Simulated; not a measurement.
# CaZr2N2 at 2 levels of theory: results, times and hardware

The system is a crystal of composition CaZr2N2. A run at the r²SCAN level (5 atoms, 14×14×14 k mesh) needed 48 s, on 1 thread of an Intel Xeon 6975P-C (Granite Rapids). Every run below took under five minutes.

Cell: 5 atoms, space group I4/mmm, edges of 7.794 Å, angles of 155.9°, 155.9° and 34.4°, 15.81 Å³ per atom. Single points with forces and stress, run with an electronic-structure code. Settings: a 14×14×14 k mesh; no spin polarisation. Each run used 1 thread of an Intel Xeon 6975P-C (Granite Rapids).

| Method | Basis | Gap (eV) | Pressure (GPa) | Largest force (eV/Å) | Wall time | Notes |
| --- | --- | --- | --- | --- | --- | --- |
| PBE | PAW, 420 eV | none | 0.0 | 0.002 | 93 s | also bands on a path, DOS, Bader charges, populations and fields on a grid |
| r²SCAN | PAW, 500 eV | none | −0.9 | 0.006 | 48 s |  |

No ratio is drawn from the two times, since the runs differ in settings.

The r²SCAN run was launched with `dft run input.yaml --threads 1 --pin off --max-ram 2560MiB --backend cpu --events-out ev --progress --plain --runs-dir out`.

Times are wall-clock times, each measured once on a shared host, where other jobs can slow it. The program was a development build of December 2026, and later builds may differ in speed. The results hold for the settings shown, and need not be converged.
